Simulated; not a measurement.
# CO2S: results and run times by method

CO2S (SMILES O=C([O-])[S]) has 4 atoms, and is taken here with a charge of −1 and with spin multiplicity 2. A run at the CCSD(T)/def2-SVPD level (93 basis functions) finished in 35 s, on 2 threads of an Intel Xeon at 2.5 GHz (Skylake/Cascade Lake). Every run below took under a minute.

Neighbour distances: C–S 1.83 Å, C–O 1.23 Å. Single points, run with an electronic-structure code. Settings: unrestricted. Each run used 2 threads of an Intel Xeon at 2.5 GHz (Skylake/Cascade Lake).
- PBE0 (def2-TZVPD, 163 functions; also forces): 12 s; energy −586.55036 hartree
- MP2 (def2-TZVPPD, 168 functions; 8 frozen orbitals): 25 s; energy −586.02854 hartree, correlation energy −0.77721 hartree
- CCSD(T) (def2-SVPD, 93 functions; 8 frozen orbitals): 35 s; energy −585.58446 hartree, correlation energy −0.67920 hartree

No ratio to PBE0/def2-TZVPD is drawn for MP2/def2-TZVPPD or CCSD(T)/def2-SVPD, since the runs differ in settings.

Another geometry was used too. Neighbour distances: C–S 2.03 Å, C–O 1.20 Å. Single point, run with an electronic-structure code. Settings: def2-SVPD (93 functions); unrestricted; no search from other starts. r²SCAN-D4 took 3.9 s on 2 threads of an Intel Xeon at 2.5 GHz (Skylake/Cascade Lake). Result: energy −586.43155 hartree.

The CCSD(T)/def2-SVPD run was launched with `dft run input.yaml --threads 2 --pin off --max-ram 4350MiB --events-out events.jsonl --progress --plain --runs-dir runs`.

Times are wall-clock times, each measured once on a host shared with other jobs, which makes it rough. The program was a development build of December 2026, and later builds may differ in speed. Unless noted, its times include a search for a lower state from other starts. The results hold for the settings shown, and need not be converged.
